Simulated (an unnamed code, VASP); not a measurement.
# Ta2Pb: results and run times by method

The system is a crystal of composition Ta2Pb. A relaxation of cell and atoms at the r²SCAN level (6 atoms, 8×8×8 k mesh) took 6.1 min in the unnamed code, on 1 thread of an Intel Xeon at 2.5 GHz (Skylake/Cascade Lake).

Starting cell: 6 atoms, space group I4/mcm, edges of 5.447 Å, angles of 106.6°, 106.6° and 115.4°, 20.57 Å³ per atom. Relaxation of cell and atoms, computed with the unnamed code. Settings: plane waves to 500 eV with PAW; an 8×8×8 k mesh; no spin polarisation. r²SCAN took 6.1 min on 1 thread of an Intel Xeon at 2.5 GHz (Skylake/Cascade Lake). Result: relaxed volume 20.58 Å³/atom, no gap.

Another cell: 6 atoms, space group I4/mcm, edges of 5.484 Å, angles of 106.6°, 106.6° and 115.4°, 20.99 Å³ per atom. Single point with forces, stress and fields on a grid, computed with VASP 6.6.1. Settings: plane waves to 500 eV with PAW (Pb_d, Ta_pv); an 8×8×8 k mesh; no spin polarisation; PBE+U (U = 3 eV on Ta). Result: no gap, pressure 4.3 GPa, largest force 0.373 eV/Å.

The r²SCAN run was launched with `dft run input.yaml --threads 1 --pin off --max-ram 2560MiB --backend cpu --events-out ev --progress --plain --runs-dir out`.

Each time is the wall time of a single run on a shared host, where other jobs can slow it. The unnamed code was a development build of December 2026, and later builds may differ in speed. Results belong to these settings; their convergence is not shown here.
